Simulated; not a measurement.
# CdSi15C15 at 3 levels of theory: results, times and hardware

The system is a supercell of composition CdSi15C15 with a charge of −1 per cell. A run at the HSE06 level (31 atoms, 1×1×1 shifted k mesh) needed 25 s, on one NVIDIA H100 GPU and 2 threads of an AMD EPYC 7R13 (Zen 3), building on an earlier run. Every run below took under a minute.

Cell: 31 atoms, edges of 7.586 Å, angles of 109.5°, 10.84 Å³ per atom. Single points with forces, run with an electronic-structure code. Settings: a 1×1×1 shifted k mesh; spin-polarised; total moment held. Hardware for each run: one NVIDIA H100 GPU and 2 threads of an AMD EPYC 7R13 (Zen 3).
- PBE (plane waves to 550 eV with PAW (an earlier set)): 13 s; gap 0.33 eV, largest force 0.015 eV/Å, net moment 1.00 μB
- r²SCAN (plane waves to 500 eV with PAW (an earlier set)): 10 s; gap 0.54 eV, largest force 0.099 eV/Å, net moment 1.00 μB
- HSE06 (plane waves to 420 eV with PAW (an earlier set); started from an earlier run; also populations, field gradients and analysis of states): 25 s; largest force 0.231 eV/Å

No ratio to PBE is drawn for r²SCAN or HSE06, since the runs differ in settings. At one k point in this cell, the results of HSE06 may be off.

Times are wall-clock times, each measured once on a host shared with other jobs, which makes it rough. Other jobs may have used the GPU too. The times of the program are those of a development build of December 2026. With spin, its times can include a search for a lower state. Gaps lie between the cell's highest filled and lowest empty level on the k mesh. The 1×1×1 mesh is coarse, and a denser one would cost more. The results hold for the settings shown, and need not be converged.
